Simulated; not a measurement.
# C2H3Al2F at 2 levels of theory: results, times and hardware

C2H3Al2F has 8 atoms, and is taken here as neutral and with spin multiplicity 1. A run at the r²SCAN-D4/def2-SVP level (93 basis functions) needed 4.5 s, on 2 threads of an AMD EPYC (Zen 3). Every run below took under ten seconds.

Neighbour distances include: Al–Al 2.66 Å, Al–F 1.77 to 1.89 Å, Al–C 2.04 to 2.44 Å, C–C 1.22 Å. Single points, computed with an electronic-structure code. Each run used 2 threads of an AMD EPYC (Zen 3).

| Method | Basis | Energy (hartree) | Wall time | Notes |
| --- | --- | --- | --- | --- |
| r²SCAN-D4 | def2-SVP (93 functions) | −662.28218 | 4.5 s | no search from other starts |
| HF | STO-3G (36 functions) | −652.59914 | 1.0 s |  |

No cost ratio is given, since the runs differ in settings.

The r²SCAN-D4/def2-SVP run was launched with `dft run input.yaml --threads 2 --pin off --max-ram 4350MiB --events-out events.jsonl --progress --plain --runs-dir runs`.

Each time is the wall time of a single run on a host shared with other jobs, which makes it rough. The times of the program are those of a development build of December 2026. Unless noted, its times include a search for a lower state from other starts. Results belong to these settings; their convergence is not shown here.
